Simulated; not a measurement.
Timings for GeP2H: PBE, CCSDT(Q) and more

GeP2H has 4 atoms, and is taken here with a charge of +1 and with spin multiplicity 3, which need not be its ground state. A run at the CCSDT(Q)/cc-pVDZ level (68 basis functions) needed 3.1 min, on 1 thread of an Arm Neoverse V1. Every run below took under five minutes.

Neighbour distances: Ge–P 2.39 Å, P–P 1.99 Å, Ge–H 1.61 Å. Single points, run with an electronic-structure code. Settings: cc-pVDZ (68 functions). Hardware for each run: 1 thread of an Arm Neoverse V1.

Method    Energy (hartree)  Correlation energy (hartree)  Wall time  Notes
PBE       −2759.27883       –                             16 s       unrestricted
r²SCAN    −2759.83307       –                             47 s       unrestricted; also forces
HF        −2757.05591       –                             12 s       unrestricted
B3LYP     −2759.98016       –                             12 s       unrestricted
HSE06     −2759.36655       –                             13 s       unrestricted
ωB97M-V   −2759.74076       –                             45 s       unrestricted; also forces
PBE-QIDH  −2758.78613       –                             8.5 s      24 frozen orbitals; unrestricted
MP2       −2757.31689       −0.26098                      17 s       19 frozen orbitals; unrestricted
RPA@PBE   −2757.50214       −0.49894                      26 s       24 frozen orbitals; unrestricted
CCSD      −2757.35381       −0.29791                      64 s       24 frozen orbitals; unrestricted
CCSD(T)   −2757.37041       −0.33007                      58 s       24 frozen orbitals; restricted open-shell; also forces
CCSDT(Q)  −2757.37486       −0.31894                      3.1 min    24 frozen orbitals; unrestricted

No ratio to PBE is drawn for the higher levels, because of different settings or searches for a lower state. ⟨S²⟩ of the unrestricted determinant reaches 2.36, against 2.00 for a pure spin state. The T1 diagnostic reaches 0.069, so coupled cluster is less dependable here than usual.

The CCSDT(Q) run was launched with:
    dft run in.yaml --threads 1 --pin off --events-out ev --progress --plain --max-ram 2393MiB

Each time is the wall time of a single run on a host shared with other jobs, which makes it rough. The program was a development build of December 2026, and later builds may differ in speed. Unless noted, its times include a search for a lower state from other starts. Results belong to these settings; their convergence is not shown here.
